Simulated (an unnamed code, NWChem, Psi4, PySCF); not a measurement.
# The cost of calculations on SiClF2

SiClF2 has 4 atoms, and is taken here as neutral and with spin multiplicity 2. A run at the CCSD(T)/def2-SVP level (64 basis functions) needed 3.6 s in the unnamed code, on 1 thread of an Arm Neoverse V1.

Neighbour distances: Si–Cl 2.07 Å, Si–F 1.62 Å. Single points, run with the unnamed code. Settings: def2-SVP (64 functions); unrestricted. Hardware for each run: 1 thread of an Arm Neoverse V1.

| Method | Energy (hartree) | Correlation energy (hartree) | Wall time | Notes |
| --- | --- | --- | --- | --- |
| BLYP | −949.07672 | – | 2.0 s |  |
| PBE | −948.57419 | – | 2.0 s |  |
| r²SCAN | −948.96523 | – | 5.1 s |  |
| HF | −947.03730 | – | 0.62 s |  |
| B3LYP | −949.12510 | – | 2.5 s |  |
| PBE0-D4 | −948.63893 | – | 2.6 s |  |
| ωB97M-V | −949.01146 | – | 13 s |  |
| B2PLYP | −948.68188 | – | 2.8 s | 12 frozen orbitals |
| MP2 | −947.61212 | −0.57482 | 0.73 s | 12 frozen orbitals |
| RPA@PBE | −947.86336 | −0.87036 | 2.6 s | 12 frozen orbitals |
| CCSD(T) | −947.64046 | −0.60315 | 3.6 s | 12 frozen orbitals |

No ratio to PBE is drawn for the higher levels, because of different settings or searches for a lower state. MP2 gives 95 % of the correlation energy of CCSD(T).

Another geometry was used too. Neighbour distances: Si–Cl 2.04 Å, Si–F 1.58 Å. Single points, run with PySCF 2.14.0. Settings: STO-6G (28 functions); unrestricted. Hardware for each run: 1 thread of an Arm Neoverse V1.

| Method | Energy (hartree) | Correlation energy (hartree) | Dipole (D) | Notes |
| --- | --- | --- | --- | --- |
| PBE | −945.19014 | – | 2.42 |  |
| r²SCAN | −945.68390 | – | 2.42 |  |
| PBE0 | −945.32114 | – | 2.45 |  |
| B2PLYP | −945.20775 | – | – | 12 frozen orbitals |
| MP2 | −943.91602 | −0.06046 | – | 12 frozen orbitals |
| CISD | −943.92812 | −0.07257 | – | 12 frozen orbitals |
| CCSD(T) | −943.93431 | −0.07876 | – | 12 frozen orbitals |
| CCSDT | −943.93514 | −0.07958 | – | 12 frozen orbitals |

CCSDT lies 0.83 millihartree below CCSD(T).

The geometry is the same as just above. Single points, computed with NWChem 7.3.0. Settings: unrestricted.

| Method | Basis | Energy (hartree) | Correlation energy (hartree) | Dipole (D) | Hardware | Notes |
| --- | --- | --- | --- | --- | --- | --- |
| PBE | 6-31G** (64 functions) | −948.92106 | – | 0.92 | 1 thread, AMD EPYC 9R14 (Zen 4) | also forces |
| r²SCAN | 6-311G** (88 functions) | −949.43056 | – | – | 1 thread, Intel Xeon 6975P-C (Granite Rapids) |  |
| HF | def2-SVP (64 functions) | −947.03818 | – | 1.59 | 1 thread, AMD EPYC 9R14 (Zen 4) | also forces |
| TPSSh | 6-311G** (88 functions) | −949.58216 | – | 1.25 | 1 thread, AMD EPYC 9R14 (Zen 4) | also forces |
| B2PLYP | def2-SVP (64 functions) | −948.68051 | – | – | 1 thread, AMD EPYC 9R14 (Zen 4) | 12 frozen orbitals |
| MP2 | 6-31G** (64 functions) | −947.93970 | −0.53339 | – | 1 thread, AMD EPYC 9R14 (Zen 4) | 12 frozen orbitals; also forces |

No ratio to PBE/6-31G** is drawn for the higher levels, since the runs differ in hardware or settings.

The geometry is the same as just above. Single points, run with Psi4 1.11. Settings: unrestricted. Each one ran with 1 thread of an Intel Xeon 6975P-C (Granite Rapids).

| Method | Basis | Energy (hartree) | Correlation energy (hartree) | Dipole (D) | Notes |
| --- | --- | --- | --- | --- | --- |
| PBE | 6-31G** (64 functions) | −948.92106 | – | 0.92 | also forces |
| B3LYP | 6-31G* (68 functions) | −949.48448 | – | 1.10 | Cartesian functions; also forces |
| B2PLYP | def2-SVP (64 functions) | −948.68058 | – | – | 12 frozen orbitals; density fitting for correlation |
| MP2 | aug-cc-pVDZ (100 functions) | −948.10272 | −0.62788 | – | 12 frozen orbitals |

No ratio to PBE/6-31G** is drawn for B3LYP/6-31G*, B2PLYP/def2-SVP or MP2/aug-cc-pVDZ, since the runs differ in settings.

The CCSD(T)/def2-SVP run was launched with `dft run job.yaml --threads 1 --pin off --max-ram 3480MiB --events-out events.jsonl --progress --plain --runs-dir runs`.

Times are wall-clock times, each measured once on a host shared with other jobs, which makes it rough. The times of the unnamed code are those of a development build of December 2026. Unless noted, its times include a search for a lower state from other starts. The results hold for the settings shown, and need not be converged.
